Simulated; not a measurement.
# C27H17F3O4 at 2 levels of theory: results, times and hardware

C27H17F3O4 has 51 atoms, and is taken here with a charge of −1 and with spin multiplicity 2. A run at the PBE0-D4/def2-TZVP level (1156 basis functions) needed 22 s, on one NVIDIA H100 GPU and 2 threads of an AMD EPYC 7R13 (Zen 3). Every run below took under a minute.

Neighbour distances: C–F 1.32 to 1.35 Å, C–O 1.36 to 1.41 Å, C–C 1.36 to 1.46 Å, C–H 1.09 to 1.11 Å. Single points, run with an electronic-structure code. Settings: def2-TZVP (1156 functions); unrestricted; no search from other starts; density fitting. Each one ran with one NVIDIA H100 GPU and 2 threads of an AMD EPYC 7R13 (Zen 3).
- PBE-D4 (started from an earlier run): 14 s; energy −1638.31621 hartree
- PBE0-D4: 22 s; energy −1638.35013 hartree

No cost ratio is given, since the runs differ in settings. The highest filled level lies above zero in at least one run, where the extra charge is then held only by the finite basis.

The PBE0-D4 run was launched with `dft run in.yaml --threads 2 --pin off --events-out ev --progress --plain --max-ram 32768MiB --backend cuda --devices 0, --max-vram 18GiB`.

Each time is the wall time of a single run on a host shared with other jobs, which makes it rough. Other jobs may have used the GPU too. The times of the program are those of a development build of December 2026. Results belong to these settings; their convergence is not shown here.
